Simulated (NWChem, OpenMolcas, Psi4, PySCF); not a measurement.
# How long does CCSD(T) take for CH2BrI?

CH2BrI (SMILES BrCI) has 5 atoms, and is taken here as neutral and with spin multiplicity 3, which need not be its ground state. A run at the CCSD(T)/def2-SVP level (82 basis functions) needed 7.1 min in PySCF, on 1 thread of an Arm Neoverse V1.

Neighbour distances: C–I 2.13 Å, C–Br 1.92 Å, C–H 1.08 Å. Single points, computed with Psi4 1.11. Settings: def2-SVP (82 functions); unrestricted; core potential.

| Method | Energy (hartree) | Correlation energy (hartree) | Dipole (D) | Hardware | Notes |
| --- | --- | --- | --- | --- | --- |
| PBE | −2910.21055 | – | 2.70 | 1 thread, Intel Xeon 6975P-C (Granite Rapids) |  |
| r²SCAN | −2910.74039 | – | 1.46 | 1 thread, Intel Xeon Platinum 8488C (Sapphire Rapids) | also forces |
| HF | −2907.59155 | – | 2.31 | 1 thread, Intel Xeon Platinum 8488C (Sapphire Rapids) | also forces |
| B3LYP | −2910.77526 | – | 1.57 | 1 thread, Intel Xeon Platinum 8488C (Sapphire Rapids) | also forces |
| PBE0 | −2910.32273 | – | 1.92 | 1 thread, Intel Xeon Platinum 8488C (Sapphire Rapids) |  |
| ωB97M-V | −2910.46407 | – | 2.12 | 1 thread, Intel Xeon Platinum 8375C (Ice Lake) |  |
| B2PLYP | −2909.92283 | – | – | 1 thread, Intel Xeon Platinum 8375C (Ice Lake) | 14 frozen orbitals; density fitting for correlation |
| MP2 | −2908.06677 | −0.47522 | – | 1 thread, Intel Xeon Platinum 8488C (Sapphire Rapids) | 14 frozen orbitals |
| MP3 | −2908.08305 | −0.49150 | – | 1 thread, Intel Xeon Platinum 8375C (Ice Lake) | 14 frozen orbitals |
| CCSD | −2908.09023 | −0.49868 | – | 1 thread, Intel Xeon Platinum 8488C (Sapphire Rapids) | 14 frozen orbitals |

MP2 gives 95 % of the correlation energy of CCSD.

The geometry is the same as above. Single points, run with PySCF 2.14.0. Settings: def2-SVP (82 functions); unrestricted; core potential.

| Method | Energy (hartree) | Correlation energy (hartree) | Dipole (D) | Wall time | Hardware | Notes |
| --- | --- | --- | --- | --- | --- | --- |
| revPBE | −2910.47372 | – | 1.00 | 22 s | 1 thread, Intel Xeon Platinum 8559C (Emerald Rapids) |  |
| r²SCAN | −2910.74066 | – | 1.46 | 39 s | 1 thread, Intel Xeon Platinum 8559C (Emerald Rapids) |  |
| PBE0 | −2910.32273 | – | 1.92 | 20 s | 1 thread, Intel Xeon Platinum 8559C (Emerald Rapids) |  |
| B2PLYP | −2909.92025 | – | – | 28 s | 1 thread, Intel Xeon Platinum 8559C (Emerald Rapids) | 14 frozen orbitals |
| CCSD(T) | −2908.06295 | −0.51839 | – | 7.1 min | 1 thread, Arm Neoverse V1 | 14 frozen orbitals |

With matching settings and hardware, r²SCAN took about 1.8 times as long as revPBE, PBE0 about as long and B2PLYP about 1.3 times. No ratio to revPBE is drawn for CCSD(T), since the runs differ in hardware. The T1 diagnostic reaches 0.048, so coupled cluster is less dependable here than usual.

The geometry is the same as above. Single points, run with OpenMolcas 26.06. Settings: def2-SVP (82 functions); unrestricted; core potential. Each run used 1 thread of an Arm Neoverse V1.

| Method | Energy (hartree) | Dipole (D) |
| --- | --- | --- |
| PBE | −2910.21055 | 2.70 |
| r²SCAN | −2910.74371 | 1.26 |
| HF | −2907.59255 | 2.18 |
| B3LYP | −2910.77932 | 1.18 |

The geometry is the same as above. Single points, run with NWChem 7.3.0. Settings: def2-SVP (82 functions); unrestricted; core potential. Each one ran with 1 thread of an AMD EPYC 9R45 (Zen 5).

| Method | Energy (hartree) | Dipole (D) | Notes |
| --- | --- | --- | --- |
| CAM-B3LYP | −2910.75136 | 2.08 |  |
| B2PLYP | −2909.92025 | – | 14 frozen orbitals |

The CCSD(T) run was launched with `OMP_NUM_THREADS=1 python calc.py`.

Times are wall-clock times, each measured once on a shared host, where other jobs can slow it. The results hold for the settings shown, and need not be converged.
